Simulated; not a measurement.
How long does r²SCAN take for Si3NH3?

Si3NH3 has 7 atoms, and is taken here as neutral and with spin multiplicity 1. A run at the r²SCAN-D4/def2-SVP level (83 basis functions) finished in 1.1 s, on 2 threads of an Intel Xeon Platinum 8488C (Sapphire Rapids).

Neighbour distances: Si–Si 2.27 Å, Si–N 1.72 to 1.80 Å, Si–H 1.48 to 1.50 Å. Single points, run with an electronic-structure code. Each one ran with 2 threads of an Intel Xeon Platinum 8488C (Sapphire Rapids).

Method     Basis                    Energy (hartree)  HOMO–LUMO gap (eV)  Wall time  Notes
r²SCAN-D4  def2-SVP (83 functions)  −924.54372        2.10                1.1 s      no search from other starts
HF         STO-3G (35 functions)    −912.20437        –                   0.16 s

No cost ratio is given, since the runs differ in settings.

The r²SCAN-D4/def2-SVP run was launched with:
    dft run input.yaml --threads 2 --pin off --max-ram 4350MiB --events-out events.jsonl --progress --plain --runs-dir runs

Times are wall-clock times, each measured once on a shared host, where other jobs can slow it. The program was a development build of December 2026, and later builds may differ in speed. Unless noted, its times include a search for a lower state from other starts. The results hold for the settings shown, and need not be converged.
